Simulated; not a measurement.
# Timings for BSi2H6OF3: BLYP, CCSD(T) and more

BSi2H6OF3 (SMILES F[B-](F)(F)[O+]([SiH3])[SiH3]) has 13 atoms, and is taken here as neutral and with spin multiplicity 1. A run at the CCSD(T)/def2-SVP level (136 basis functions) needed 25 s, on 4 threads of an Arm Neoverse V1. Every run below took under a minute.

Neighbour distances: Si–O 1.70 Å, B–F 1.35 to 1.36 Å, B–O 1.71 Å, Si–H 1.47 to 1.48 Å. Single points, run with an electronic-structure code. Hardware for each run: 4 threads of an Arm Neoverse V1.

| Method | Basis | Energy (hartree) | Correlation energy (hartree) | HOMO–LUMO gap (eV) | Dipole (D) | Wall time | Notes |
| --- | --- | --- | --- | --- | --- | --- | --- |
| BLYP-D4 | def2-TZVPP (323 functions) | −982.61147 | – | 6.56 | – | 3.9 s |  |
| revPBE-D4 | def2-TZVPP (323 functions) | −982.40337 | – | 6.56 | – | 3.8 s |  |
| B97M-V | def2-TZVPP (323 functions) | −982.38650 | – | 7.11 | – | 16 s |  |
| r²SCAN-D4 | def2-TZVPP (323 functions) | −982.42953 | – | 7.22 | 4.24 | 9.5 s | also forces |
| HSE06-D4 | def2-TZVPP (323 functions) | −981.97755 | – | 8.05 | – | 7.0 s |  |
| PBE0-D4 | def2-TZVPP (323 functions) | −982.00893 | – | 8.83 | – | 6.5 s |  |
| r²SCANh-D4 | def2-TZVPP (323 functions) | −982.40673 | – | 8.06 | – | 10 s |  |
| PBE-QIDH | def2-TZVPP (323 functions) | −981.79519 | – | – | – | 12 s | 15 frozen orbitals |
| MP2 | def2-TZVPP (323 functions) | −981.04347 | −1.34026 | – | – | 8.5 s | 15 frozen orbitals |
| RPA@PBE | def2-TZVPP (323 functions) | −981.74429 | −2.13974 | – | – | 12 s | 15 frozen orbitals |
| CCSD(T) | def2-SVP (136 functions) | −980.09425 | −1.09975 | – | – | 25 s | 15 frozen orbitals |

With matching settings and hardware, PBE-QIDH/def2-TZVPP took about 3.1 times as long as BLYP-D4/def2-TZVPP, MP2/def2-TZVPP about 2.2 times and RPA@PBE/def2-TZVPP about 3.1 times. No ratio to BLYP-D4/def2-TZVPP is drawn for r²SCAN-D4/def2-TZVPP or CCSD(T)/def2-SVP, since the runs differ in settings.

The CCSD(T)/def2-SVP run was launched with `dft run in.yaml --threads 4 --pin off --events-out ev --progress --plain --max-ram 11315MiB`.

Each time is the wall time of a single run on a shared host, where other jobs can slow it. The program was a development build of December 2026, and later builds may differ in speed. Unless noted, its times include a search for a lower state from other starts. Results belong to these settings; their convergence is not shown here.
